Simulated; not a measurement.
# Timings for CH5AlSn: HF and r²SCAN

CH5AlSn (SMILES [CH3][AlH][SnH]) has 8 atoms, and is taken here as neutral and with spin multiplicity 1. A run at the r²SCAN-D4/def2-SVP level (83 basis functions) needed 2.4 s, on 1 thread of an Arm Neoverse V2.

Neighbour distances include: Al–Sn 2.72 Å, Al–C 2.00 Å, Sn–H 1.81 Å, Al–H 1.57 Å. Single points, computed with an electronic-structure code. Each one ran with 1 thread of an Arm Neoverse V2.

| Method | Basis | Energy (hartree) | HOMO–LUMO gap (eV) | Wall time | Notes |
| --- | --- | --- | --- | --- | --- |
| r²SCAN-D4 | def2-SVP (83 functions) | −497.71256 | 1.05 | 2.4 s | no search from other starts; core potential |
| HF | STO-3G (46 functions) | −6242.56695 | – | 0.56 s |  |

No cost ratio is given, since the runs differ in settings.

The r²SCAN-D4/def2-SVP run was launched with `dft run input.yaml --threads 1 --pin off --max-ram 2610MiB --events-out events.jsonl --progress --plain --runs-dir runs`.

Each time is the wall time of a single run on a shared host, where other jobs can slow it. The times of the program are those of a development build of December 2026. Unless noted, its times include a search for a lower state from other starts. Results belong to these settings; their convergence is not shown here.
